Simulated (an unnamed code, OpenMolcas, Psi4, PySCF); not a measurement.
# C3H5N: results and run times by method

C3H5N (SMILES [C-]#[N+]CC) has 9 atoms, and is taken here as neutral and with spin multiplicity 3, which need not be its ground state. A run at the CCSD(T)/cc-pVDZ level (81 basis functions) finished in 96 s in the unnamed code, on 1 thread of an Arm Neoverse V1.

Neighbour distances: C–N 1.16 to 1.42 Å, C–C 1.52 Å, C–H 1.09 Å. Single points, run with the unnamed code. Settings: cc-pVDZ (81 functions); unrestricted. Each one ran with 1 thread of an Arm Neoverse V1.

| Method | Energy (hartree) | Correlation energy (hartree) | Wall time | Notes |
| --- | --- | --- | --- | --- |
| PBE | −171.59149 | – | 24 s |  |
| SVWN5 | −170.25479 | – | 11 s |  |
| r²SCAN | −171.72038 | – | 58 s |  |
| HF | −170.75123 | – | 6.9 s |  |
| B3LYP | −171.81824 | – | 27 s |  |
| HSE06 | −171.60395 | – | 28 s |  |
| PBE0 | −171.61366 | – | 26 s |  |
| PBE-QIDH | −171.54110 | – | 26 s | 4 frozen orbitals |
| MP2 | −171.26183 | −0.51060 | 13 s | 4 frozen orbitals |
| RPA@PBE | −171.57865 | −0.86489 | 41 s | 4 frozen orbitals |
| CCSD(T) | −171.32961 | −0.57837 | 96 s | 4 frozen orbitals |

No ratio to PBE is drawn for the higher levels, because of different settings or searches for a lower state. MP2 gives 88 % of the correlation energy of CCSD(T).

The geometry is the same as above. Single points, run with Psi4 1.11. Settings: cc-pVDZ (81 functions); unrestricted.

| Method | Energy (hartree) | Correlation energy (hartree) | Dipole (D) | Hardware | Notes |
| --- | --- | --- | --- | --- | --- |
| PBE | −171.59149 | – | 1.19 | 1 thread, AMD EPYC 7R43 (Zen 3) |  |
| HF | −170.75123 | – | 1.23 | 1 thread, AMD EPYC 7R43 (Zen 3) | also forces |
| B3LYP | −171.81824 | – | 1.27 | 1 thread, AMD EPYC 7R43 (Zen 3) |  |
| B2PLYP | −171.62626 | – | – | 1 thread, AMD EPYC 7R43 (Zen 3) | 4 frozen orbitals; density fitting for correlation |
| MP2 | −171.26183 | −0.51060 | – | 1 thread, AMD EPYC 7R43 (Zen 3) | 4 frozen orbitals |
| MP3 | −171.29745 | −0.54622 | – | 1 thread, Intel Xeon Platinum 8259CL (Cascade Lake) | 4 frozen orbitals |
| CCSD | −171.31172 | −0.56049 | – | 1 thread, AMD EPYC 7R43 (Zen 3) | 4 frozen orbitals |

MP2 gives 91 % of the correlation energy of CCSD.

The geometry is the same as above. Single points, computed with PySCF 2.14.0. Settings: cc-pVDZ (81 functions); unrestricted.

| Method | Energy (hartree) | Dipole (D) | Hardware | Notes |
| --- | --- | --- | --- | --- |
| PBE | −171.59149 | 1.19 | 1 thread, Arm Neoverse V2 |  |
| r²SCAN | −171.72038 | 1.25 | 1 thread, Arm Neoverse V2 |  |
| B3LYP | −171.81824 | 1.27 | 1 thread, Arm Neoverse V2 |  |
| B2PLYP | −171.62625 | – | 1 thread, Arm Neoverse V1 | 4 frozen orbitals |

The geometry is the same as above. Single points, run with OpenMolcas 26.06. Settings: cc-pVDZ (81 functions). Hardware for each run: 1 thread of an Arm Neoverse V2.

| Method | Energy (hartree) | Dipole (D) | Notes |
| --- | --- | --- | --- |
| PBE | −171.59149 | 1.19 | unrestricted |
| r²SCAN | −171.72038 | 1.25 | unrestricted |
| HF | −170.75123 | 1.23 | unrestricted |
| B3LYP | −171.81824 | 1.27 | unrestricted |
| CCSD(T) | −171.32975 | – | 4 frozen orbitals; restricted open-shell |

The CCSD(T) (unnamed code) run was launched with `dft run in.yaml --threads 1 --pin off --max-ram 3480MiB --events-out events.jsonl --progress --plain --runs-dir runs`.

Times are wall-clock times, each measured once on a shared host, where other jobs can slow it. The times of the unnamed code are those of a development build of December 2026. Unless noted, its times include a search for a lower state from other starts. Results belong to these settings; their convergence is not shown here.
